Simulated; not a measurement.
# C5H5NO2: results and run times by method

C5H5NO2 (SMILES Nc1ccoc(=O)c1) has 13 atoms, and is taken here as neutral and with spin multiplicity 3, which need not be its ground state. A run at the PBE0/def2-SVPD level (206 basis functions) needed 25 s, on 2 threads of an Arm Neoverse V1. Every run below took under a minute.

Neighbour distances include: C–O 1.20 to 1.43 Å, C–N 1.36 Å, C–C 1.35 to 1.45 Å, N–H 1.01 Å. Single point, run with an electronic-structure code. Settings: def2-SVPD (206 functions); unrestricted. PBE0 took 25 s on 2 threads of an Arm Neoverse V1. Result: energy −397.90963 hartree.

Another geometry was used too. Neighbour distances include: C–O 1.21 to 1.40 Å, C–N 1.36 Å, C–C 1.35 to 1.44 Å, N–H 1.00 Å. Single point, run with an electronic-structure code. Settings: def2-SVP (137 functions); unrestricted; no search from other starts. r²SCAN-D4 took 10 s on 2 threads of an Arm Neoverse V1. Result: energy −398.11608 hartree.

The PBE0/def2-SVPD run was launched with `dft run input.yaml --threads 2 --pin off --max-ram 5220MiB --events-out events.jsonl --progress --plain --runs-dir runs`.

Each time is the wall time of a single run on a host shared with other jobs, which makes it rough. The times of the program are those of a development build of December 2026. Unless noted, its times include a search for a lower state from other starts. The results hold for the settings shown, and need not be converged.
